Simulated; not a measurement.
# How long does HSE06 take for Ta11WN20?

The system is a supercell of composition Ta11WN20 with a charge of +1 per cell. A run at the HSE06 level (32 atoms, 1×1×1 shifted k mesh) finished in 32 s, on 8 threads of an Arm Neoverse V1, building on an earlier run.

Cell: 32 atoms, edges of 5.462, 10.924 and 10.235 Å, angles of 90°, 90° and 138.4°, 12.67 Å³ per atom. Single points with forces, computed with an electronic-structure code. Settings: a 1×1×1 shifted k mesh; no spin polarisation. Hardware for each run: 8 threads of an Arm Neoverse V1.

| Method | Basis | Gap (eV) | Largest force (eV/Å) | Wall time | Notes |
| --- | --- | --- | --- | --- | --- |
| PBEsol | PAW (an earlier set), 550 eV | 1.91 | 0.014 | 4.5 s |  |
| r²SCAN | PAW (an earlier set), 500 eV | 2.23 | 0.322 | 5.8 s |  |
| HSE06 | PAW (an earlier set), 420 eV | 3.05 | 0.591 | 32 s | started from an earlier run; also populations and analysis of states |

No ratio to PBEsol is drawn for r²SCAN or HSE06, since the runs differ in settings. At one k point in this cell, the results of HSE06 may be off.

The HSE06 run was launched with `dft run input.yaml --threads 8 --pin off --max-ram 19783MiB --backend cpu --events-out ev --progress --plain --runs-dir out`.

Each time is the wall time of a single run on a shared host, where other jobs can slow it. The times of the program are those of a development build of December 2026. Gaps lie between the cell's highest filled and lowest empty level on the k mesh. The 1×1×1 mesh is coarse, and a denser one would cost more. The results hold for the settings shown, and need not be converged.
